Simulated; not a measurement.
C7H14O2 at 11 levels of theory: results, times and hardware

C7H14O2 (SMILES CCC(C)(C)OC(C)=O) has 23 atoms, and is taken here as neutral and with spin multiplicity 1. A run at the CCSD(T)/def2-TZVPP level (475 basis functions) finished in 53 s, on one NVIDIA H100 GPU and 5 threads of an AMD EPYC 7R13 (Zen 3). Every run below took under a minute.

Neighbour distances: C–O 1.20 to 1.46 Å, C–C 1.50 to 1.53 Å, C–H 1.09 Å. Single points, run with an electronic-structure code. Each run used one NVIDIA H100 GPU and 5 threads of an AMD EPYC 7R13 (Zen 3).

Method     Basis                       Energy (hartree)  Correlation energy (hartree)  HOMO–LUMO gap (eV)  Dipole (D)  Wall time  Notes
LDA        def2-TZVPP (475 functions)  −422.15852        –                             5.27                –           26 s
revPBE-D4  def2-TZVPP (475 functions)  −425.74045        –                             5.35                –           28 s
B97M-V     def2-TZVPP (475 functions)  −425.78663        –                             6.19                –           26 s
r²SCAN-D4  def2-TZVPP (475 functions)  −425.58101        –                             5.94                2.01        31 s       also forces
HSE06-D4   def2-TZVPP (475 functions)  −425.30941        –                             7.32                –           27 s
PBE0-D4    def2-TZVPP (475 functions)  −425.33464        –                             8.12                –           23 s
ωB97X-V    def2-TZVPP (475 functions)  −425.69694        –                             12.90               –           25 s
B2PLYP     def2-TZVPP (475 functions)  −425.45792        –                             –                   –           21 s       9 frozen orbitals
MP2        def2-QZVPP (933 functions)  −424.95051        −1.78534                      –                   –           22 s       9 frozen orbitals
RPA@PBE    def2-TZVPP (475 functions)  −425.76347        −2.71549                      –                   –           20 s       9 frozen orbitals
CCSD(T)    def2-TZVPP (475 functions)  −424.95651        −1.81069                      –                   –           53 s       9 frozen orbitals

No ratio to LDA/def2-TZVPP is drawn for the higher levels, because of different settings or a GPU on a shared host. A busy host probably lengthened these runs.

The CCSD(T)/def2-TZVPP run was launched with:
    dft run in.yaml --threads 5 --pin off --events-out ev --progress --plain --max-ram 66560MiB --backend cuda --devices 0, --max-vram 37GiB

Each time is the wall time of a single run on a host shared with other jobs, which makes it rough. Other jobs may have used the GPU too. The program was a development build of December 2026, and later builds may differ in speed. Unless noted, its times include a search for a lower state from other starts. The results hold for the settings shown, and need not be converged.
